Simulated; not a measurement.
# The cost of calculations on Si2NH6SF

Si2NH6SF (SMILES F[SiH2]N([SiH3])S) has 11 atoms, and is taken here as neutral and with spin multiplicity 1. A run at the CCSD(T)/def2-SVP level (112 basis functions) needed 9.0 s, on 2 threads of an Intel Xeon Platinum 8259CL (Cascade Lake). Every run below took under ten seconds.

Neighbour distances include: Si–F 1.63 Å, N–S 1.75 Å, Si–N 1.74 to 1.77 Å, S–H 1.36 Å. Single points, computed with an electronic-structure code. Each one ran with 2 threads of an Intel Xeon Platinum 8259CL (Cascade Lake).
- MP2 (def2-TZVPP, 272 functions; 17 frozen orbitals): 8.4 s; energy −1133.86568 hartree, correlation energy −0.88482 hartree
- CCSD(T) (def2-SVP, 112 functions; 17 frozen orbitals): 9.0 s; energy −1133.18806 hartree, correlation energy −0.75767 hartree

No ratio is drawn from the two times, since the runs differ in settings.

Another geometry was used too. Neighbour distances include: Si–F 1.61 Å, N–S 1.72 Å, Si–N 1.73 to 1.74 Å, S–H 1.34 Å. Single point, run with an electronic-structure code. Settings: def2-SVP (112 functions); no search from other starts. r²SCAN-D4 took 2.2 s on 2 threads of an Intel Xeon Platinum 8259CL (Cascade Lake). Result: energy −1134.86900 hartree, HOMO–LUMO gap 5.21 eV.

The CCSD(T)/def2-SVP run was launched with `dft run input.yaml --threads 2 --pin off --max-ram 5220MiB --events-out events.jsonl --progress --plain --runs-dir runs`.

Times are wall-clock times, each measured once on a shared host, where other jobs can slow it. The program was a development build of December 2026, and later builds may differ in speed. Unless noted, its times include a search for a lower state from other starts. The results hold for the settings shown, and need not be converged.
